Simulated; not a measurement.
# How long does CCSD(T) take for Al2H2ClF?

Al2H2ClF (SMILES [F][Al]([AlH2])[Cl]) has 6 atoms, and is taken here as neutral and with spin multiplicity 1. A run at the CCSD(T)/def2-TZVPP level (185 basis functions) needed 40 s, on 2 threads of an Arm Neoverse V2.

Neighbour distances: Al–Cl 2.10 Å, Al–Al 2.57 Å, Al–F 1.65 Å, Al–H 1.59 Å. Single points, run with an electronic-structure code. Settings: def2-TZVPP (185 functions). Each one ran with 2 threads of an Arm Neoverse V2.

| Method | Energy (hartree) | Correlation energy (hartree) | HOMO–LUMO gap (eV) | Wall time | Notes |
| --- | --- | --- | --- | --- | --- |
| PBE-D4 | −1045.75037 | – | – | 2.5 s |  |
| r²SCAN-D4 | −1046.18218 | – | – | 4.8 s |  |
| B3LYP-D4 | −1046.37925 | – | – | 3.1 s |  |
| PBE0-D4 | −1045.83410 | – | 5.24 | 3.1 s |  |
| ωB97M-V | −1046.22454 | – | – | 9.5 s |  |
| CCSD(T) | −1044.79835 | −0.64382 | – | 40 s | 16 frozen orbitals |

At the same numerical settings on the same kind of machine, r²SCAN-D4 took about 1.9 times as long as PBE-D4, ωB97M-V about 3.8 times and CCSD(T) about 16 times.

Neighbour distances at the start: Al–Cl 2.14 Å, Al–Al 2.59 Å, Al–F 1.70 Å, Al–H 1.60 Å. Geometry optimisations, run with an electronic-structure code. Settings: def2-SVPD (114 functions). Each run used 1 thread of an Arm Neoverse V2.

| Method | Energy (hartree) | Correlation energy (hartree) | Dipole (D) | Wall time |
| --- | --- | --- | --- | --- |
| HF | −1043.71464 | – | 2.48 | 19 s |
| MP2 | −1044.18024 | −0.46492 | – | 2.5 min |

No cost ratio is given, because of possibly different numbers of steps.

The CCSD(T)/def2-TZVPP run was launched with `dft run in.yaml --threads 2 --pin off --events-out ev --progress --plain --max-ram 4352MiB`.

Each time is the wall time of a single run on a shared host, where other jobs can slow it. The program was a development build of December 2026, and later builds may differ in speed. Unless noted, its times include a search for a lower state from other starts. Results belong to these settings; their convergence is not shown here.
